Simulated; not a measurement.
Timings for InClF2: PBE, MP2 and more

InClF2 has 4 atoms, and is taken here with a charge of −1 and with spin multiplicity 2. A run at the MP2/def2-TZVP level (149 basis functions) finished in 7.8 s, on 1 thread of an Arm Neoverse V1. Every run below took under a minute.

Neighbour distances: In–Cl 2.51 Å, In–F 2.03 Å. Single points, computed with an electronic-structure code. Settings: def2-TZVP (149 functions); unrestricted; core potential. Each one ran with 1 thread of an Arm Neoverse V1.

Method   Energy (hartree)  Correlation energy (hartree)  Wall time  Notes
PBE      −849.94631        –                             6.6 s
r²SCAN   −850.28206        –                             18 s
HF       −847.87175        –                             5.4 s
B3LYP    −850.40283        –                             9.9 s
PBE0-D4  −849.97673        –                             10 s
ωB97M-V  −850.19699        –                             32 s
MP2      −848.83780        −0.96604                      7.8 s      11 frozen orbitals

No ratio to PBE is drawn for the higher levels, because of searches for a lower state.

The MP2 run was launched with:
    dft run in.yaml --threads 1 --pin off --max-ram 3480MiB --events-out events.jsonl --progress --plain --runs-dir runs

Each time is the wall time of a single run on a shared host, where other jobs can slow it. The program was a development build of December 2026, and later builds may differ in speed. Unless noted, its times include a search for a lower state from other starts. The results hold for the settings shown, and need not be converged.
